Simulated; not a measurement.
# C5H8Se at 2 levels of theory: results, times and hardware

C5H8Se (SMILES CC=C1CC1[SeH]) has 14 atoms, and is taken here as neutral and with spin multiplicity 1. A run at the r²SCAN-D4/def2-SVP level (142 basis functions) took 2.1 s, on 4 threads of an Arm Neoverse V2. Every run below took under ten seconds.

Neighbour distances: C–Se 1.96 Å, C–C 1.31 to 1.52 Å, Se–H 1.45 Å, C–H 1.08 to 1.09 Å. Single points, run with an electronic-structure code. Each run used 4 threads of an Arm Neoverse V2.

| Method | Basis | Energy (hartree) | Wall time | Notes |
| --- | --- | --- | --- | --- |
| r²SCAN-D4 | def2-SVP (142 functions) | −2596.26544 | 2.1 s | no search from other starts |
| HF | STO-3G (51 functions) | −2565.14773 | 0.20 s |  |

No cost ratio is given, since the runs differ in settings.

The r²SCAN-D4/def2-SVP run was launched with `dft run input.yaml --threads 4 --pin off --max-ram 7830MiB --events-out events.jsonl --progress --plain --runs-dir runs`.

Each time is the wall time of a single run on a host shared with other jobs, which makes it rough. The times of the program are those of a development build of December 2026. Unless noted, its times include a search for a lower state from other starts. Results belong to these settings; their convergence is not shown here.
